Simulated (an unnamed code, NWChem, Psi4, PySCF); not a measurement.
# Timings for GeTe: PBE, full CI and more

GeTe (SMILES [Ge][Te]) has 2 atoms, and is taken here as neutral and with spin multiplicity 1. A run at the full CI/STO-3G level (45 basis functions) finished in 1.7 s in the unnamed code, on 1 thread of an Arm Neoverse V1.

Neighbour distances: Ge–Te 2.34 Å. Single points, computed with the unnamed code. Hardware for each run: 1 thread of an Arm Neoverse V1.

| Method | Basis | Energy (hartree) | Correlation energy (hartree) | HOMO–LUMO gap (eV) | Wall time | Notes |
| --- | --- | --- | --- | --- | --- | --- |
| BLYP | def2-TZVP (98 functions) | −2345.08368 | – | 2.87 | 5.7 s | core potential |
| PBE | def2-TZVP (98 functions) | −2344.74832 | – | 2.94 | 5.7 s | core potential |
| r²SCAN | def2-TZVP (98 functions) | −2345.15669 | – | 3.22 | 11 s | core potential |
| HF | def2-TZVP (98 functions) | −2342.40440 | – | 9.06 | 3.6 s | core potential |
| B3LYP | def2-TZVP (98 functions) | −2345.20035 | – | 4.09 | 7.8 s | core potential |
| HSE06 | def2-TZVP (98 functions) | −2344.81039 | – | 3.73 | 8.1 s | core potential |
| PBE0 | def2-TZVP (98 functions) | −2344.81092 | – | 4.48 | 8.1 s | core potential |
| B2PLYP | def2-TZVP (98 functions) | −2344.52450 | – | – | 10 s | 13 frozen orbitals; core potential |
| MP2 | def2-TZVP (98 functions) | −2343.08526 | −0.68086 | – | 4.5 s | 13 frozen orbitals; core potential |
| RPA@PBE | def2-TZVP (98 functions) | −2343.27486 | −0.90713 | – | 9.9 s | 13 frozen orbitals; core potential |
| MRCISD+Q(2,2) | 3-21G (56 functions) | −8648.67015 | – | – | 6.3 s |  |
| CCSD(T) | def2-TZVP (98 functions) | −2343.08189 | −0.67749 | – | 15 s | 13 frozen orbitals; core potential |
| CCSDT | STO-3G (45 functions) | −8598.97052 | −0.08279 | – | 1.4 s | 27 frozen orbitals |
| CCSDT(Q) | STO-3G (45 functions) | −8598.97014 | −0.08240 | – | 2.2 s | 27 frozen orbitals |
| CCSDTQ | STO-3G (45 functions) | −8598.97023 | −0.08250 | – | 44 s | 27 frozen orbitals |
| full CI | STO-3G (45 functions) | −8598.97009 | – | – | 1.7 s | 27 frozen orbitals |

With matching settings and hardware, B2PLYP/def2-TZVP took about 1.8 times as long as PBE/def2-TZVP, MP2/def2-TZVP about 0.79 times and RPA@PBE/def2-TZVP about 1.7 times. A ratio under one can come from fewer iterations or a quieter host. No ratio to PBE/def2-TZVP is drawn for some of the others, since the runs differ in settings. MP2/def2-TZVP gives 100 % of the correlation energy of CCSD(T)/def2-TZVP.

The geometry is the same as above. Single points, computed with Psi4 1.11. Settings: def2-TZVP (98 functions); core potential.

| Method | Energy (hartree) | Correlation energy (hartree) | HOMO–LUMO gap (eV) | Dipole (D) | Hardware | Notes |
| --- | --- | --- | --- | --- | --- | --- |
| PBE | −2344.74832 | – | 2.94 | 1.00 | 1 thread, AMD EPYC 7R43 (Zen 3) |  |
| r²SCAN | −2345.15676 | – | 3.22 | 1.01 | 1 thread, Intel Xeon Platinum 8488C (Sapphire Rapids) | also forces |
| HF | −2342.40440 | – | 9.06 | 1.92 | 1 thread, Intel Xeon 6975P-C (Granite Rapids) |  |
| HSE06 | −2344.80642 | – | 3.71 | 1.21 | 1 thread, AMD EPYC 9R45 (Zen 5) |  |
| DSD-PBEP86 | −2343.93456 | – | – | – | 1 thread, AMD EPYC 9R45 (Zen 5) | 13 frozen orbitals; density fitting for correlation |
| MP2 | −2343.08526 | −0.68086 | – | – | 1 thread, Intel Xeon 6975P-C (Granite Rapids) | 13 frozen orbitals |
| MP3 | −2343.04207 | −0.63766 | – | – | 1 thread, AMD EPYC 9R45 (Zen 5) | 13 frozen orbitals |
| CCSD | −2343.05616 | −0.65175 | – | – | 1 thread, Intel Xeon 6975P-C (Granite Rapids) | 13 frozen orbitals |

MP2 gives 104 % of the correlation energy of CCSD.

The geometry is the same as above. Single points, computed with PySCF 2.14.0. Settings: STO-3G (45 functions). Each run used 1 thread of an Arm Neoverse V2.

| Method | Energy (hartree) | Correlation energy (hartree) | HOMO–LUMO gap (eV) | Dipole (D) | Notes |
| --- | --- | --- | --- | --- | --- |
| PBE | −8601.27963 | – | 0.75 | 1.51 |  |
| r²SCAN | −8602.54242 | – | 1.46 | 1.68 |  |
| HF | −8598.88773 | – | 10.11 | 3.20 |  |
| PBE0 | −8601.79449 | – | 4.63 | 2.09 |  |
| B2PLYP | −8601.47745 | – | – | – | 27 frozen orbitals |
| MP2 | −8598.95619 | −0.06846 | – | – | 27 frozen orbitals |
| CISD | −8598.95982 | −0.07209 | – | – | 27 frozen orbitals |
| CCSD(T) | −8598.96938 | −0.08165 | – | – | 27 frozen orbitals |
| CCSDT | −8598.97052 | −0.08279 | – | – | 27 frozen orbitals |

No ratio to PBE is drawn for the higher levels, because of a very short run. CCSDT lies 1.14 millihartree below CCSD(T).

The geometry is the same as above. Single points, run with NWChem 7.3.0. Settings: core potential.

| Method | Basis | Energy (hartree) | Correlation energy (hartree) | HOMO–LUMO gap (eV) | Dipole (D) | Hardware | Notes |
| --- | --- | --- | --- | --- | --- | --- | --- |
| PBE | def2-TZVP (98 functions) | −2344.74832 | – | 2.94 | 1.00 | 1 thread, Intel Xeon Platinum 8488C (Sapphire Rapids) | also forces |
| r²SCAN | def2-TZVP (98 functions) | −2345.15669 | – | 3.22 | 1.01 | 1 thread, Intel Xeon Platinum 8488C (Sapphire Rapids) | also forces |
| HF | def2-TZVP (98 functions) | −2342.40440 | – | 9.06 | 1.92 | 1 thread, Intel Xeon Platinum 8488C (Sapphire Rapids) | also forces |
| PBE0 | def2-TZVP (98 functions) | −2344.81092 | – | 4.48 | 1.24 | 1 thread, Intel Xeon Platinum 8488C (Sapphire Rapids) | also forces |
| B2PLYP | def2-TZVP (98 functions) | −2344.52450 | – | – | – | 1 thread, Intel Xeon 6975P-C (Granite Rapids) | 13 frozen orbitals |
| MP2 | def2-TZVP (98 functions) | −2343.08526 | −0.68086 | – | – | 1 thread, Intel Xeon Platinum 8488C (Sapphire Rapids) | 13 frozen orbitals; also forces |
| MP3 | LANL2DZ (16 functions) | −11.57802 | −0.08108 | – | – | 1 thread, AMD EPYC 7B13 (Zen 3) |  |
| CCSD(T) | def2-TZVP (98 functions) | −2343.08189 | −0.67749 | – | – | 1 thread, Intel Xeon Platinum 8488C (Sapphire Rapids) | 13 frozen orbitals |

With matching settings and hardware, r²SCAN/def2-TZVP took about as long as PBE/def2-TZVP, and PBE0/def2-TZVP about as long. No ratio to PBE/def2-TZVP is drawn for the other higher levels, since the runs differ in hardware or settings. MP2/def2-TZVP gives 100 % of the correlation energy of CCSD(T)/def2-TZVP.

The full CI/STO-3G run was launched with `dft run input.yaml --threads 1 --pin off --max-ram 2610MiB --events-out events.jsonl --progress --plain --runs-dir runs`.

Each time is the wall time of a single run on a shared host, where other jobs can slow it. The times of the unnamed code are those of a development build of December 2026. Unless noted, its times include a search for a lower state from other starts. Results belong to these settings; their convergence is not shown here.
